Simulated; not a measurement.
# Timings for C4H9NOS: HF and r²SCAN

C4H9NOS (SMILES NC1(S)CCOC1) has 16 atoms, and is taken here as neutral and with spin multiplicity 1. A run at the r²SCAN-D4/def2-SVP level (147 basis functions) finished in 6.6 s, on 2 threads of an Intel Xeon at 2.5 GHz (Skylake/Cascade Lake). Every run below took under ten seconds.

Neighbour distances include: C–S 1.85 Å, C–O 1.40 to 1.42 Å, C–N 1.43 Å, C–C 1.54 to 1.55 Å. Single points, run with an electronic-structure code. Hardware for each run: 2 threads of an Intel Xeon at 2.5 GHz (Skylake/Cascade Lake).
- r²SCAN-D4 (def2-SVP, 147 functions; no search from other starts): 6.6 s; energy −685.45848 hartree, HOMO–LUMO gap 5.54 eV
- HF (STO-3G, 48 functions): 1.1 s; energy −675.62341 hartree

No cost ratio is given, since the runs differ in settings.

The r²SCAN-D4/def2-SVP run was launched with `dft run input.yaml --threads 2 --pin off --max-ram 5220MiB --events-out events.jsonl --progress --plain --runs-dir runs`.

Each time is the wall time of a single run on a shared host, where other jobs can slow it. The times of the program are those of a development build of December 2026. Unless noted, its times include a search for a lower state from other starts. The results hold for the settings shown, and need not be converged.
